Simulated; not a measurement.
# The cost of calculations on C4H4N2O2S

C4H4N2O2S (SMILES Cc1nc(OC=O)ns1) has 13 atoms, and is taken here as neutral and with spin multiplicity 1. A run at the CCSD(T)/def2-SVP level (150 basis functions) finished in 51 s, on 4 threads of an Arm Neoverse V1. Every run below took under a minute.

Neighbour distances include: N–S 1.67 Å, C–S 1.75 Å, C–O 1.19 to 1.37 Å, C–N 1.30 to 1.36 Å. Single points, run with an electronic-structure code. Hardware for each run: 4 threads of an Arm Neoverse V1.
- MP2 (def2-TZVPP, 346 functions; 13 frozen orbitals): 12 s; energy −811.77892 hartree, correlation energy −1.65678 hartree
- CCSD(T) (def2-SVP, 150 functions; 13 frozen orbitals): 51 s; energy −810.91627 hartree, correlation energy −1.42436 hartree

No ratio is drawn from the two times, since the runs differ in settings.

Another geometry was used too. Neighbour distances include: N–S 1.63 Å, C–S 1.75 Å, C–O 1.19 to 1.35 Å, C–N 1.29 to 1.35 Å. Single point, computed with an electronic-structure code. Settings: def2-SVP (150 functions); no search from other starts. r²SCAN-D4 took 2.4 s on 4 threads of an Arm Neoverse V1. Result: energy −812.29166 hartree.

The CCSD(T)/def2-SVP run was launched with `dft run input.yaml --threads 4 --pin off --max-ram 7830MiB --events-out events.jsonl --progress --plain --runs-dir runs`.

Each time is the wall time of a single run on a shared host, where other jobs can slow it. The program was a development build of December 2026, and later builds may differ in speed. Unless noted, its times include a search for a lower state from other starts. Results belong to these settings; their convergence is not shown here.
